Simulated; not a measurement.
# BH3BrF at 12 levels of theory: results, times and hardware

BH3BrF has 6 atoms, and is taken here as neutral and with spin multiplicity 1. A run at the CCSD(T)/def2-TZVPP level (152 basis functions) needed 44 s, on 2 threads of an Arm Neoverse V1. Every run below took under a minute.

Neighbour distances: B–F 1.32 Å, Br–H 1.42 Å, B–H 1.20 Å. No bond of normal length joins BH2F and HBr, which come within 2.98 Å. Single points, computed with an electronic-structure code. Each one ran with 2 threads of an Arm Neoverse V1.

| Method | Basis | Energy (hartree) | Correlation energy (hartree) | HOMO–LUMO gap (eV) | Wall time | Notes |
| --- | --- | --- | --- | --- | --- | --- |
| LDA | def2-TZVPP (152 functions) | −2696.21976 | – | – | 0.96 s |  |
| PBE-D4 | def2-TZVPP (152 functions) | −2700.20581 | – | – | 1.7 s |  |
| B97M-V | def2-TZVPP (152 functions) | −2700.24821 | – | – | 8.5 s |  |
| r²SCAN-D4 | def2-TZVPP (152 functions) | −2700.66056 | – | – | 3.6 s |  |
| HF | STO-3G (31 functions) | −2668.83168 | – | – | 0.15 s |  |
| B3LYP-D4 | def2-TZVPP (152 functions) | −2700.78322 | – | – | 2.3 s |  |
| PBE0-D4 | def2-TZVPP (152 functions) | −2700.30455 | – | 8.19 | 2.3 s |  |
| ωB97M-V | def2-TZVPP (152 functions) | −2700.54666 | – | – | 7.5 s |  |
| PBE-QIDH | def2-TZVPP (152 functions) | −2699.98126 | – | – | 4.0 s | 11 frozen orbitals |
| MP2 | def2-QZVPP (293 functions) | −2699.43317 | −0.99749 | – | 13 s | 11 frozen orbitals |
| RPA@PBE | def2-TZVPP (152 functions) | −2699.36410 | −1.02219 | – | 3.5 s | 11 frozen orbitals |
| CCSD(T) | def2-TZVPP (152 functions) | −2699.07129 | −0.69109 | – | 44 s | 11 frozen orbitals |

With matching settings and hardware, PBE-QIDH/def2-TZVPP took about 2.4 times as long as PBE-D4/def2-TZVPP, RPA@PBE/def2-TZVPP about 2.1 times and CCSD(T)/def2-TZVPP about 26 times. No ratio to PBE-D4/def2-TZVPP is drawn for MP2/def2-QZVPP, since the runs differ in settings.

The CCSD(T)/def2-TZVPP run was launched with `dft run in.yaml --threads 2 --pin off --events-out ev --progress --plain --max-ram 4352MiB`.

Times are wall-clock times, each measured once on a host shared with other jobs, which makes it rough. The program was a development build of December 2026, and later builds may differ in speed. Unless noted, its times include a search for a lower state from other starts. The results hold for the settings shown, and need not be converged.
